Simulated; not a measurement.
# How long does PBE0 take for Si2H5Cl2F?

Si2H5Cl2F has 10 atoms, and is taken here as neutral and with spin multiplicity 1. A geometry optimisation at the PBE0-D4/def2-SVP level (111 basis functions) took 79 s, on 2 threads of an Arm Neoverse V2. Every run below took under five minutes.

Neighbour distances at the start include: Si–Cl 2.05 to 2.06 Å, Si–Si 2.34 Å, Si–F 1.61 Å, Si–H 1.49 Å. No bond of normal length joins Si2H3Cl2F and H2, which come within 2.13 Å. Geometry optimisation, run with an electronic-structure code. Settings: def2-SVP (111 functions). PBE0-D4 took 79 s on 2 threads of an Arm Neoverse V2. Result: energy −1601.17203 hartree, dipole 1.78 D.

Neighbour distances at the start include: Si–Cl 2.07 Å, Si–Si 2.26 Å, Si–F 1.62 Å, Si–H 1.48 to 1.49 Å. No bond of normal length joins Si2H3Cl2F and H2, which come within 2.34 Å. Geometry optimisation, run with an electronic-structure code. Settings: def2-SVP (111 functions). B3LYP-D4 took 31 s on 4 threads of an Arm Neoverse V1. Result: energy −1601.89325 hartree, dipole 1.75 D.

The PBE0-D4 run was launched with `dft run input.yaml --threads 2 --pin off --max-ram 3072MiB --backend cpu --events-out ev --progress --plain --runs-dir out`.

Times are wall-clock times, each measured once on a host shared with other jobs, which makes it rough. The times of the program are those of a development build of December 2026. Unless noted, its times include a search for a lower state from other starts. The results hold for the settings shown, and need not be converged.
